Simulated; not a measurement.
# Timings for Bi2O3: PBE, HSE06 and more

The system is a crystal of composition Bi2O3. A run at the HSE06 level (5 atoms, 4×4×2 k mesh) finished in 45 s, on 4 threads of an Arm Neoverse V1. Every run below took under five minutes.

Cell: 5 atoms, space group Cm, edges of 4.097, 4.097 and 7.544 Å, angles of 111.2°, 111.2° and 52.1°, 18.30 Å³ per atom. Single points with forces, stress and bands on a path, computed with an electronic-structure code. Settings: no spin polarisation. Each run used 4 threads of an Arm Neoverse V1.

| Method | Basis | k mesh | Gap (eV) | Pressure (GPa) | Largest force (eV/Å) | Wall time | Notes |
| --- | --- | --- | --- | --- | --- | --- | --- |
| PBE | PAW, 420 eV | 8×8×4 | 1.11 | 3.4 | 0.380 | 8.7 s |  |
| r²SCAN | PAW, 500 eV | 8×8×4 | 1.32 | 0.0 | 0.001 | 17 s | also fields on a grid |
| HSE06 | PAW, 420 eV | 4×4×2 | 2.02 | −0.7 | 0.301 | 45 s | also fields on a grid |
| PBE0 | PAW, 420 eV | 4×4×2 | 2.70 | −0.8 | 0.301 | 45 s |  |

No ratio to PBE is drawn for r²SCAN, HSE06 or PBE0, since the runs differ in settings.

Starting cell: 5 atoms, space group Cm, edges of 4.033, 4.033 and 7.460 Å, angles of 108.2°, 108.2° and 55.3°, 18.68 Å³ per atom. Relaxations of cell and atoms, computed with an electronic-structure code. Settings: an 8×8×4 k mesh; no spin polarisation. Hardware for each run: 4 threads of an Arm Neoverse V1.

| Method | Basis | Relaxed volume (Å³/atom) | Gap (eV) | Wall time | Notes |
| --- | --- | --- | --- | --- | --- |
| PBEsol | PAW, 420 eV | 17.78 | 0.84 | 60 s | also fields on a grid |
| r²SCAN | PAW, 500 eV | 18.30 | 1.32 | 2.4 min |  |

No cost ratio is given, since the runs differ in settings.

The HSE06 run was launched with `dft run input.yaml --threads 4 --pin off --max-ram 6451MiB --backend cpu --events-out ev --progress --plain --runs-dir out`.

Times are wall-clock times, each measured once on a shared host, where other jobs can slow it. The program was a development build of December 2026, and later builds may differ in speed. Gaps are read on the k mesh, which can miss the band edges. The results hold for the settings shown, and need not be converged.
